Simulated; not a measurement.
# Timings for EuAl4: PBE, r²SCAN and more

The system is a crystal of composition EuAl4. A relaxation of cell and atoms at the r²SCAN level (5 atoms, 14×14×14 k mesh) took 3.8 min, on 4 threads of an Arm Neoverse V2. Every run below took under five minutes.

Starting cell: 5 atoms, space group I4/mmm, edges of 6.410 Å, angles of 139.8°, 139.8° and 58.2°, 21.78 Å³ per atom. Relaxations of cell and atoms, run with an electronic-structure code. Further output: populations and fields on a grid. Settings: a 14×14×14 k mesh; spin-polarised.

| Method | Basis | Relaxed volume (Å³/atom) | Gap (eV) | Net moment (μB) | Wall time | Hardware | Notes |
| --- | --- | --- | --- | --- | --- | --- | --- |
| PBE+U | PAW, 420 eV | 21.68 | none | 7.04 | 2.7 min | 4 threads, Arm Neoverse V1 | U = 6 eV on Eu |
| PBEsol+U | PAW, 420 eV | 20.97 | none | 7.06 | 2.9 min | 4 threads, Arm Neoverse V1 | U = 6 eV on Eu |
| r²SCAN | PAW, 500 eV | 21.04 | none | 7.01 | 3.8 min | 4 threads, Arm Neoverse V2 |  |

No ratio to PBE+U is drawn for r²SCAN, since the runs differ in hardware and settings.

The r²SCAN run was launched with `dft run input.yaml --threads 4 --pin off --max-ram 8192MiB --backend cpu --events-out ev --progress --plain --runs-dir out`.

Times are wall-clock times, each measured once on a host shared with other jobs, which makes it rough. The times of the program are those of a development build of December 2026. With spin, its times can include a search for a lower state. Some runs may not have reached the lowest state. The results hold for the settings shown, and need not be converged.
